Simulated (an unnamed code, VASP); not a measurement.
# Al10Si6C6N10: results and run times by method

The system is an interface cell of composition Al10Si6C6N10. A run at the HSE06 level (32 atoms, 3×4×1 k mesh) needed 49 s in the unnamed code, on one NVIDIA H100 GPU and 4 threads of an AMD EPYC 7R13 (Zen 3).

Cell: 32 atoms, edges of 5.110, 3.114 and 21.356 Å, angles of 90°. Single points with forces, populations and analysis of states, computed with the unnamed code. Settings: a 3×4×1 k mesh; no spin polarisation. Each one ran with one NVIDIA H100 GPU and 4 threads of an AMD EPYC 7R13 (Zen 3).
- r²SCAN (plane waves to 500 eV with PAW; also fields on a grid): 6.2 s; gap 3.29 eV, largest force 0.052 eV/Å
- HSE06 (plane waves to 420 eV with PAW): 49 s; gap 3.85 eV, largest force 0.059 eV/Å

No cost ratio is given, since the runs differ in settings.

The cell is the same as above. Single points with forces and stress, run with VASP 6.6.1. Settings: no spin polarisation. Hardware for each run: 1 MPI rank on an Intel Xeon.
- PBEsol (plane waves to 520 eV with PAW (Al, C, N, Si); 4×6×1 mesh): gap 2.62 eV, largest force 0.014 eV/Å
- r²SCAN (plane waves to 580 eV with PAW (Al, C, N, Si); 3×4×1 mesh): gap 3.30 eV, largest force 0.060 eV/Å

The HSE06 run was launched with `dft run in.yaml --threads 4 --pin off --max-ram 42750MiB --runs-dir r --events-out ev --progress --plain --backend cuda --devices 0, --max-vram 37GiB`.

Each time is the wall time of a single run on a shared host, where other jobs can slow it. Other jobs may have used the GPU too. The times of the unnamed code are those of a development build of December 2026. Gaps lie between the cell's highest filled and lowest empty level on the k mesh. The results hold for the settings shown, and need not be converged.
